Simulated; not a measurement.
# The cost of calculations on Ta2H4O7

Ta2H4O7 has 13 atoms, and is taken here with a charge of −1 and with spin multiplicity 2. A run at the HSE06-D4/def2-SVP level (182 basis functions) took 25 s, on 4 threads of an Arm Neoverse N1, building on an earlier run. Every run below took under a minute.

Neighbour distances include: Ta–Ta 3.18 Å, Ta–O 1.74 to 2.61 Å, O–O 1.49 Å, Ta–H 1.79 Å. Single points, run with an electronic-structure code. Settings: def2-SVP (182 functions); unrestricted; no search from other starts; core potential. Each run used 4 threads of an Arm Neoverse N1.

| Method | Energy (hartree) | Wall time | Notes |
| --- | --- | --- | --- |
| PBE-D4 | −642.49047 | 29 s | started from an earlier run |
| HSE06-D4 | −642.31584 | 25 s | started from an earlier run |
| PBE0-D4 | −642.33990 | 32 s |  |

No ratio to PBE-D4 is drawn for HSE06-D4 or PBE0-D4, because of different settings or a start from an earlier run. The highest filled level lies above zero in at least one run, where the extra charge is then held only by the finite basis.

The HSE06-D4 run was launched with `dft run in.yaml --threads 4 --pin off --events-out ev --progress --plain --max-ram 4787MiB`.

Each time is the wall time of a single run on a shared host, where other jobs can slow it. The program was a development build of December 2026, and later builds may differ in speed. Results belong to these settings; their convergence is not shown here.
